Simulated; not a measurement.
# C4H5BrGeS at 3 levels of theory: results, times and hardware

C4H5BrGeS (SMILES [GeH3][c]1ccsc1Br) has 12 atoms, and is taken here as neutral and with spin multiplicity 1. A run at the CCSD(T)/def2-SVP level (163 basis functions) finished in 84 s, on 2 threads of an Intel Xeon Platinum 8488C (Sapphire Rapids). Every run below took under five minutes.

Neighbour distances include: C–Br 1.89 Å, Ge–C 1.96 Å, C–S 1.73 to 1.74 Å, C–C 1.37 to 1.44 Å. Single points, run with an electronic-structure code. Each run used 2 threads of an Intel Xeon Platinum 8488C (Sapphire Rapids).

| Method | Basis | Energy (hartree) | Correlation energy (hartree) | Wall time | Notes |
| --- | --- | --- | --- | --- | --- |
| MP2 | def2-TZVPP (332 functions) | −5201.07800 | −1.35061 | 23 s | 27 frozen orbitals |
| CCSD(T) | def2-SVP (163 functions) | −5200.03782 | −1.20087 | 84 s | 27 frozen orbitals |

No ratio is drawn from the two times, since the runs differ in settings.

Another geometry was used too. Neighbour distances include: C–Br 1.87 Å, Ge–C 1.94 Å, C–S 1.72 to 1.73 Å, C–C 1.36 to 1.42 Å. Single point, computed with an electronic-structure code. Settings: def2-SVP (163 functions); no search from other starts. r²SCAN-D4 took 3.0 s on 2 threads of an Intel Xeon Platinum 8488C (Sapphire Rapids). Result: energy −5203.82157 hartree, HOMO–LUMO gap 4.40 eV.

The CCSD(T)/def2-SVP run was launched with `dft run input.yaml --threads 2 --pin off --max-ram 5220MiB --events-out events.jsonl --progress --plain --runs-dir runs`.

Each time is the wall time of a single run on a shared host, where other jobs can slow it. The program was a development build of December 2026, and later builds may differ in speed. Unless noted, its times include a search for a lower state from other starts. Results belong to these settings; their convergence is not shown here.
